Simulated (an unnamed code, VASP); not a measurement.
# In7Ga9N16: results and run times by method

The system is an interface cell of composition In7Ga9N16. A run at the HSE06 level (32 atoms, 4×4×1 k mesh) needed 28 s in the unnamed code, on one NVIDIA GB300 GPU and 8 threads of an Arm Neoverse V2.

Cell: 32 atoms, edges of 3.537, 3.537 and 42.023 Å, angles of 90°, 90° and 120°. Single point with forces, populations and analysis of states, computed with the unnamed code. Settings: plane waves to 420 eV with PAW; a 4×4×1 k mesh; no spin polarisation. HSE06 took 28 s on one NVIDIA GB300 GPU and 8 threads of an Arm Neoverse V2. Result: gap 0.88 eV, largest force 0.104 eV/Å.

The cell is the same as above. Single point with forces and stress, run with VASP 6.6.1. Settings: plane waves to 520 eV with PAW (Ga_d, In_d, N); a 6×6×1 k mesh; no spin polarisation. PBEsol result: gap 0.09 eV, largest force 0.024 eV/Å.

Times are wall-clock times, each measured once on a host shared with other jobs, which makes it rough. Other jobs may have used the GPU too. The unnamed code was a development build of December 2026, and later builds may differ in speed. Gaps lie between the cell's highest filled and lowest empty level on the k mesh. The results hold for the settings shown, and need not be converged.
